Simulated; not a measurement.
# Timings for CH3B2ClF: HF and r²SCAN

CH3B2ClF (SMILES CB1[Cl+]B1F) has 8 atoms, and is taken here with a charge of +1 and with spin multiplicity 1. A run at the r²SCAN-D4/def2-SVP level (89 basis functions) took 4.8 s, on 1 thread of an AMD EPYC (Zen 3). Every run below took under ten seconds.

Neighbour distances include: B–Cl 1.78 to 1.83 Å, B–F 1.27 Å, B–C 1.52 Å, B–B 1.58 Å. Single points, computed with an electronic-structure code. Each run used 1 thread of an AMD EPYC (Zen 3).
- r²SCAN-D4 (def2-SVP, 89 functions; no search from other starts): 4.8 s; energy −648.97803 hartree, HOMO–LUMO gap 4.20 eV
- HF (STO-3G, 32 functions): 0.95 s; energy −640.32839 hartree

No cost ratio is given, since the runs differ in settings.

The r²SCAN-D4/def2-SVP run was launched with `dft run input.yaml --threads 1 --pin off --max-ram 2610MiB --events-out events.jsonl --progress --plain --runs-dir runs`.

Each time is the wall time of a single run on a shared host, where other jobs can slow it. The program was a development build of December 2026, and later builds may differ in speed. Unless noted, its times include a search for a lower state from other starts. The results hold for the settings shown, and need not be converged.
